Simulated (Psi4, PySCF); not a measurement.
# The cost of calculations on C2H3P

C2H3P (SMILES CC#P) has 6 atoms, and is taken here as neutral and with spin multiplicity 1. A run at the CCSD/6-31+G* level (64 basis functions) needed 9.0 s in Psi4, on 1 thread of an Intel Xeon Platinum 8488C (Sapphire Rapids).

Neighbour distances: C–P 1.55 Å, C–C 1.44 Å, C–H 1.09 Å. Single points, run with Psi4 1.11.

| Method | Basis | Energy (hartree) | Correlation energy (hartree) | HOMO–LUMO gap (eV) | Dipole (D) | Wall time | Hardware | Notes |
| --- | --- | --- | --- | --- | --- | --- | --- | --- |
| BLYP | def2-SVPD (88 functions) | −419.12589 | – | 4.53 | 1.61 | 9.9 s | 1 thread, AMD EPYC 9R45 (Zen 5) | also forces |
| revPBE | def2-SVPD (88 functions) | −419.07889 | – | 4.58 | 1.72 | 11 s | 1 thread, AMD EPYC 9R45 (Zen 5) | also forces |
| TPSS | def2-SVPD (88 functions) | −419.20140 | – | 4.73 | 1.76 | 24 s | 1 thread, AMD EPYC 9R45 (Zen 5) | also forces |
| r²SCAN | def2-SVPD (88 functions) | −419.08399 | – | 4.97 | 1.83 | 19 s | 1 thread, AMD EPYC 9R45 (Zen 5) |  |
| HF | def2-SVP (61 functions) | −418.00452 | – | 12.57 | 1.57 | 1.5 s | 1 thread, Intel Xeon 6975P-C (Granite Rapids) |  |
| B3LYP | def2-SVPD (88 functions) | −419.18176 | – | 6.09 | 1.58 | 24 s | 1 thread, Intel Xeon Platinum 8259CL (Cascade Lake) | also forces |
| PBE0 | def2-SVPD (88 functions) | −418.93200 | – | 6.54 | 1.66 | 19 s | 1 thread, Intel Xeon Platinum 8259CL (Cascade Lake) |  |
| CCSD | 6-31+G* (64 functions) | −418.54782 | −0.39421 | – | – | 9.0 s | 1 thread, Intel Xeon Platinum 8488C (Sapphire Rapids) | 7 frozen orbitals |

With matching settings and hardware, TPSS/def2-SVPD took about 2.5 times as long as BLYP/def2-SVPD. No ratio to BLYP/def2-SVPD is drawn for the other higher levels, since the runs differ in hardware or settings.

Another geometry was used too. Neighbour distances: C–P 1.55 Å, C–C 1.45 Å, C–H 1.10 Å. NMR calculations, run with PySCF 2.14.0 (with in-house routines). Settings: pcSseg-2 (157 functions); density fitting. Each run used 1 thread of an Arm Neoverse V1.

| Method | Mean C shielding (ppm) | Mean H shielding (ppm) | HOMO–LUMO gap (eV) |
| --- | --- | --- | --- |
| PBE | 81.1 | 28.86 | 4.51 |
| B3LYP | 78.6 | 29.12 | 6.01 |

The CCSD/6-31+G* run was launched with `psi4 -n 1 c2h3p.in c2h3p.out`.

Each time is the wall time of a single run on a shared host, where other jobs can slow it. The results hold for the settings shown, and need not be converged.
